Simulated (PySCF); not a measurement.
# How long does B3LYP take for LuH4S4?

LuH4S4 has 9 atoms, and is taken here with a charge of −1 and with spin multiplicity 1. A run at the B3LYP level (125 basis functions) took 9.6 s in PySCF, on 2 threads of an Arm Neoverse V1, building on an earlier run. Every run below took under a minute.

Neighbour distances: Lu–S 2.61 Å, S–H 1.36 Å. Single points with forces, computed with PySCF 2.14.0. Settings: Lu lcecp-1-SVP with ECP60, S def2-SVP, H def2-SVP (125 functions); density fitting; 14 f electrons in the core, outside the multiplicity; started from an earlier run. Hardware for each run: 2 threads of an Arm Neoverse V1.
- PBE: 9.4 s; energy −1634.27980 hartree, HOMO–LUMO gap 4.40 eV
- r²SCAN: 13 s; energy −1634.89536 hartree, HOMO–LUMO gap 5.14 eV
- HF: 5.3 s; energy −1631.82444 hartree, HOMO–LUMO gap 11.30 eV
- B3LYP: 9.6 s; energy −1635.06255 hartree, HOMO–LUMO gap 5.77 eV

No ratio to PBE is drawn for r²SCAN or B3LYP, because of a start from an earlier run.

The B3LYP run was launched with `OMP_NUM_THREADS=2 python run.py`.

Times are wall-clock times, each measured once on a shared host, where other jobs can slow it. Results belong to these settings; their convergence is not shown here.
